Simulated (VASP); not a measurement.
# How long does r²SCAN take for KV2O13I3?

The system is a periodic cell of composition KV2O13I3. A run at the r²SCAN level (38 atoms, 4×4×4 k mesh) needed 15 min in VASP, on one NVIDIA H100 GPU and 1 MPI rank on an AMD EPYC 7R13 (Zen 3).

Cell: 38 atoms, space group Ima2, edges of 9.604 Å, angles of 85.2°, 115.8° and 130.4°, 15.30 Å³ per atom. Single points with forces and stress, computed with VASP 6.6.1. Settings: plane waves to 520 eV with PAW (I, K_sv, O, V_sv); a 4×4×4 k mesh; no spin polarisation. Each run used one NVIDIA H100 GPU and 1 MPI rank on an AMD EPYC 7R13 (Zen 3).

| Method | Gap (eV) | Pressure (GPa) | Largest force (eV/Å) | Wall time | Notes |
| --- | --- | --- | --- | --- | --- |
| PBE | 1.52 | 0.3 | 0.324 | 6.6 min |  |
| r²SCAN | 1.71 | −4.2 | 0.928 | 15 min | also field gradients |

No ratio is drawn from the two times, since the runs differ in settings. From PBE to r²SCAN the gap goes from 1.52 to 1.71 eV. The time of r²SCAN includes a first step with PBE, which took 5.5 min.

Each step of the r²SCAN run was launched with `mpirun -np 1 vasp_std > vasp.out`.

Each time is the wall time of a single run on a host shared with other jobs, which makes it rough. Other jobs may have used the GPU too. Gaps are read on the k mesh, which can miss the band edges. Results belong to these settings; their convergence is not shown here.
